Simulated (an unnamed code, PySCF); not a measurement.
# How long does CCSD(T) take for C4H6OS2?

C4H6OS2 (SMILES O=CC1SCCS1) has 13 atoms, and is taken here as neutral and with spin multiplicity 1. A run at the CCSD(T)/def2-SVP level (136 basis functions) took 17 s in the unnamed code, on 4 threads of an Arm Neoverse V2.

Neighbour distances: C–S 1.82 to 1.84 Å, C–O 1.21 Å, C–C 1.52 Å, C–H 1.10 to 1.12 Å. Single points, run with the unnamed code. Each one ran with 4 threads of an Arm Neoverse V2.
- MP2 (def2-TZVPP, 323 functions; 15 frozen orbitals): 7.2 s; energy −1026.21958 hartree, correlation energy −1.24193 hartree
- CCSD(T) (def2-SVP, 136 functions; 15 frozen orbitals): 17 s; energy −1025.51946 hartree, correlation energy −1.08497 hartree

No ratio is drawn from the two times, since the runs differ in settings.

Another geometry was used too. Neighbour distances: C–S 1.82 to 1.83 Å, C–O 1.20 Å, C–C 1.50 to 1.51 Å, C–H 1.09 to 1.11 Å. NMR calculation with field gradients and fields on a grid, computed with PySCF 2.14.0 (with in-house routines). Settings: pcSseg-1 (163 functions); density fitting; PBE0. Result: mean C shielding 103.4 ppm, mean H shielding 27.37 ppm, HOMO–LUMO gap 5.73 eV.

Another geometry was used too. Neighbour distances: C–S 1.80 to 1.85 Å, C–O 1.20 Å, C–C 1.50 to 1.51 Å, C–H 1.09 to 1.11 Å. Single point, run with the unnamed code. Settings: def2-SVP (136 functions); no search from other starts. r²SCAN-D4 took 1.9 s on 4 threads of an Arm Neoverse V2. Result: energy −1027.02463 hartree.

The CCSD(T)/def2-SVP run was launched with `dft run input.yaml --threads 4 --pin off --max-ram 7830MiB --events-out events.jsonl --progress --plain --runs-dir runs`.

Each time is the wall time of a single run on a host shared with other jobs, which makes it rough. The unnamed code was a development build of December 2026, and later builds may differ in speed. Unless noted, its times include a search for a lower state from other starts. Results belong to these settings; their convergence is not shown here.
